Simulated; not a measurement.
# MgGa16As16 at 4 levels of theory: results, times and hardware

The system is a supercell of composition MgGa16As16. A run at the HSE06 level (33 atoms, 1×1×1 shifted k mesh) finished in 2.1 min, on 8 threads of an Intel Xeon Platinum 8375C (Ice Lake), building on an earlier run. Every run below took under five minutes.

Cell: 33 atoms, edges of 9.812 Å, angles of 109.5°, 22.04 Å³ per atom. Single points with forces, computed with an electronic-structure code. Settings: a 1×1×1 shifted k mesh; no spin polarisation. Hardware for each run: 8 threads of an Intel Xeon Platinum 8375C (Ice Lake).

| Method | Basis | Gap (eV) | Largest force (eV/Å) | Wall time | Notes |
| --- | --- | --- | --- | --- | --- |
| LDA | PAW (an earlier set), 420 eV | 0.36 | 0.091 | 9.5 s |  |
| PBE | PAW (an earlier set), 550 eV | 0.38 | 0.021 | 13 s |  |
| r²SCAN | PAW (an earlier set), 500 eV | 0.43 | 0.095 | 17 s |  |
| HSE06 | PAW (an earlier set), 420 eV | – | 0.075 | 2.1 min | started from an earlier run; also populations and analysis of states |

No ratio to PBE is drawn for r²SCAN or HSE06, since the runs differ in settings. At one k point in this cell, the results of HSE06 may be off.

The HSE06 run was launched with `dft run input.yaml --threads 8 --pin off --max-ram 18841MiB --backend cpu --events-out ev --progress --plain --runs-dir out`.

Times are wall-clock times, each measured once on a host shared with other jobs, which makes it rough. The times of the program are those of a development build of December 2026. Gaps lie between the cell's highest filled and lowest empty level on the k mesh. The 1×1×1 mesh is coarse, and a denser one would cost more. Results belong to these settings; their convergence is not shown here.
